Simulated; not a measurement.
# VMoSe4 at 2 levels of theory: results, times and hardware

The system is a crystal of composition VMoSe4. A run at the r²SCAN level (6 atoms, 12×12×4 k mesh) took 77 s, on 1 thread of an Intel Xeon 6975P-C (Granite Rapids), building on an earlier run. Every run below took under five minutes.

Cell: 6 atoms, space group P-6m2, edges of 3.330, 3.330 and 14.600 Å, angles of 90°, 90° and 120°, 23.36 Å³ per atom. Single points with populations, run with an electronic-structure code. Settings: a 12×12×4 k mesh; spin-polarised; started from an earlier run. Hardware for each run: 1 thread of an Intel Xeon 6975P-C (Granite Rapids).
- PBE (plane waves to 420 eV with PAW; also forces, stress, bands on a path, DOS, Bader charges and fields on a grid): 2.8 min; no gap, pressure 0.0 GPa, net moment 0.98 μB
- r²SCAN (plane waves to 500 eV with PAW; also analysis of states): 77 s; gap 0.36 eV, net moment 1.00 μB

No cost ratio is given, since the runs differ in settings.

The r²SCAN run was launched with `dft run input.yaml --threads 1 --pin off --max-ram 2560MiB --backend cpu --events-out ev --progress --plain --runs-dir out`.

Each time is the wall time of a single run on a host shared with other jobs, which makes it rough. The program was a development build of December 2026, and later builds may differ in speed. With spin, its times can include a search for a lower state. Gaps are read on the k mesh, which can miss the band edges. Some runs may not have reached the lowest state. Results belong to these settings; their convergence is not shown here.
